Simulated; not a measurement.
# C3H3FLi at 2 levels of theory: results, times and hardware

C3H3FLi (SMILES [F][Li-][C]1=CC1) has 8 atoms, and is taken here with a charge of −1 and with spin multiplicity 1. A run at the r²SCAN-D4/def2-SVPD level (119 basis functions) needed 5.7 s, on 2 threads of an AMD EPYC (Zen 3). Every run below took under ten seconds.

Neighbour distances: C–C 1.31 to 1.55 Å, Li–F 1.61 Å, Li–C 1.97 Å, C–H 1.07 to 1.10 Å. Single points, run with an electronic-structure code. Hardware for each run: 2 threads of an AMD EPYC (Zen 3).
- r²SCAN-D4 (def2-SVPD, 119 functions; no search from other starts): 5.7 s; energy −223.21941 hartree
- HF (STO-3G, 28 functions): 1.3 s; energy −219.14545 hartree

No ratio is drawn from the two times, since the runs differ in settings.

The r²SCAN-D4/def2-SVPD run was launched with `dft run input.yaml --threads 2 --pin off --max-ram 4350MiB --events-out events.jsonl --progress --plain --runs-dir runs`.

Each time is the wall time of a single run on a shared host, where other jobs can slow it. The program was a development build of December 2026, and later builds may differ in speed. Unless noted, its times include a search for a lower state from other starts. Results belong to these settings; their convergence is not shown here.
